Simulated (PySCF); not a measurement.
# C5H12BN: results and run times by method

C5H12BN (SMILES C=CB(C)N(C)C) has 19 atoms, and is taken here as neutral and with spin multiplicity 1. An NMR calculation at the PBE0/pcSseg-1 level (179 basis functions) took 19 s in PySCF, on 1 thread of an Arm Neoverse V2. Every run below took under a minute.

Neighbour distances include: C–N 1.45 Å, C–C 1.33 Å, B–N 1.39 Å, B–C 1.57 to 1.60 Å. NMR calculations, computed with PySCF 2.14.0 (with in-house routines). Settings: pcSseg-1 (179 functions); density fitting; continuum solvent, acetone. Each one ran with 1 thread of an Arm Neoverse V2.
- B97-D: 16 s; mean C shielding 110.0 ppm, mean H shielding 28.68 ppm, HOMO–LUMO gap 4.82 eV
- PBE0: 19 s; mean C shielding 112.5 ppm, mean H shielding 28.54 ppm, HOMO–LUMO gap 6.93 eV

With matching settings and hardware, PBE0 took about 1.2 times as long as B97-D.

Times are wall-clock times, each measured once on a host shared with other jobs, which makes it rough. Results belong to these settings; their convergence is not shown here.
